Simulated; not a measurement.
# How long does CCSDT(Q) take for CHP2?

CHP2 has 4 atoms, and is taken here as neutral and with spin multiplicity 4, which need not be its ground state. A run at the CCSDT(Q)/cc-pVDZ level (55 basis functions) needed 94 s, on 1 thread of an Arm Neoverse V1. Every run below took under five minutes.

Neighbour distances: P–P 2.12 Å, C–P 1.64 Å, C–H 1.08 Å. Single points, computed with an electronic-structure code. Hardware for each run: 1 thread of an Arm Neoverse V1.

| Method | Basis | Energy (hartree) | Correlation energy (hartree) | Wall time | Notes |
| --- | --- | --- | --- | --- | --- |
| PBE | cc-pVDZ (55 functions) | −720.90209 | – | 1.7 s | unrestricted |
| r²SCAN | cc-pVDZ (55 functions) | −721.19669 | – | 4.4 s | unrestricted |
| HF | cc-pVDZ (55 functions) | −719.83781 | – | 1.6 s | unrestricted |
| B3LYP | cc-pVDZ (55 functions) | −721.29882 | – | 2.3 s | unrestricted |
| PBE0 | cc-pVDZ (55 functions) | −720.96163 | – | 2.4 s | unrestricted |
| ωB97M-V | cc-pVDZ (55 functions) | −721.20326 | – | 12 s | unrestricted |
| B2PLYP | cc-pVDZ (55 functions) | −720.95766 | – | 2.8 s | 11 frozen orbitals; unrestricted |
| RPA@PBE | cc-pVDZ (55 functions) | −720.32419 | −0.53365 | 3.4 s | 11 frozen orbitals; unrestricted |
| MRCISD+Q(7,6) | STO-3G (24 functions) | −711.81236 | – | 0.72 s | frozen core; restricted open-shell |
| CCSD(T) | cc-pVDZ (55 functions) | −720.17621 | −0.33840 | 9.5 s | 11 frozen orbitals; unrestricted |
| CCSDT(Q) | cc-pVDZ (55 functions) | −720.18041 | −0.34260 | 94 s | 11 frozen orbitals; unrestricted |

No ratio to PBE/cc-pVDZ is drawn for the higher levels, because of different settings or searches for a lower state. ⟨S²⟩ of the unrestricted determinant reaches 4.16, against 3.75 for a pure spin state. CCSDT(Q)/cc-pVDZ lies 4.20 millihartree below CCSD(T)/cc-pVDZ. The T1 diagnostic reaches 0.055, so coupled cluster is less dependable here than usual.

Another geometry was used too. Neighbour distances: P–P 2.14 Å, C–P 1.64 Å, C–H 1.06 Å. The geometry need not be a minimum. Single points, run with an electronic-structure code. Settings: cc-pVDZ (55 functions); unrestricted. Each run used 1 thread of an Arm Neoverse V1.

| Method | Energy (hartree) | Correlation energy (hartree) | Wall time | Notes |
| --- | --- | --- | --- | --- |
| PBE | −720.90165 | – | 1.7 s |  |
| MP2 | −720.10772 | −0.27061 | 0.84 s | 11 frozen orbitals |

No ratio is drawn from the two times, because of searches for a lower state. ⟨S²⟩ of the unrestricted determinant reaches 4.16, against 3.75 for a pure spin state.

The CCSDT(Q)/cc-pVDZ run was launched with `dft run in.yaml --threads 1 --pin off --events-out ev --progress --plain --max-ram 2393MiB`.

Each time is the wall time of a single run on a host shared with other jobs, which makes it rough. The program was a development build of December 2026, and later builds may differ in speed. Unless noted, its times include a search for a lower state from other starts. The results hold for the settings shown, and need not be converged.
